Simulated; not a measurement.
# Timings for Al2SiH4ClF: PBE0, CCSD(T) and more

Al2SiH4ClF (SMILES [F][AlH][SiH]([AlH2])Cl) has 9 atoms, and is taken here as neutral and with spin multiplicity 1. A run at the CCSD(T)/def2-SVP level (106 basis functions) finished in 7.5 s, on 1 thread of an Intel Xeon 6975P-C (Granite Rapids).

Neighbour distances include: Si–Cl 2.12 Å, Al–Si 2.46 Å, Al–F 1.67 Å, Si–H 1.50 Å. Single points, computed with an electronic-structure code. Hardware for each run: 1 thread of an Intel Xeon 6975P-C (Granite Rapids).
- PBE0 (def2-TZVPD, 251 functions; also forces): 13 s; energy −1336.38489 hartree, HOMO–LUMO gap 4.81 eV, dipole 0.80 D
- MP2 (def2-TZVPP, 255 functions; 21 frozen orbitals): 8.1 s; energy −1334.93817 hartree, correlation energy −0.70909 hartree
- CCSD(T) (def2-SVP, 106 functions; 21 frozen orbitals): 7.5 s; energy −1334.26863 hartree, correlation energy −0.60077 hartree

No ratio to PBE0/def2-TZVPD is drawn for MP2/def2-TZVPP or CCSD(T)/def2-SVP, since the runs differ in settings.

The CCSD(T)/def2-SVP run was launched with `dft run input.yaml --threads 1 --pin off --max-ram 2610MiB --events-out events.jsonl --progress --plain --runs-dir runs`.

Times are wall-clock times, each measured once on a host shared with other jobs, which makes it rough. The program was a development build of December 2026, and later builds may differ in speed. Unless noted, its times include a search for a lower state from other starts. The results hold for the settings shown, and need not be converged.
